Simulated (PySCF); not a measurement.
# ReH6 at 4 levels of theory: results, times and hardware

ReH6 has 7 atoms, and is taken here with a charge of +1 and with spin multiplicity 1. A run at the B3LYP level (62 basis functions) took 1.7 s in PySCF, on 2 threads of an Intel Xeon 6975P-C (Granite Rapids), building on an earlier run.

Neighbour distances: Re–H 1.61 to 1.63 Å. Single points with forces, run with PySCF 2.14.0. Settings: Re def2-SVP with ECP60, H def2-SVP (62 functions); density fitting; started from an earlier run. Hardware for each run: 2 threads of an Intel Xeon 6975P-C (Granite Rapids).
- revPBE: 1.8 s; energy −81.58427 hartree, HOMO–LUMO gap 4.78 eV
- HF: 0.40 s; energy −80.54516 hartree, HOMO–LUMO gap 13.16 eV
- B3LYP: 1.7 s; energy −81.51740 hartree, HOMO–LUMO gap 6.40 eV
- TPSSh: 2.5 s; energy −81.48720 hartree, HOMO–LUMO gap 5.88 eV

No ratio to revPBE is drawn for B3LYP or TPSSh, because of a start from an earlier run.

The B3LYP run was launched with `OMP_NUM_THREADS=2 python run.py`.

Each time is the wall time of a single run on a host shared with other jobs, which makes it rough. The results hold for the settings shown, and need not be converged.
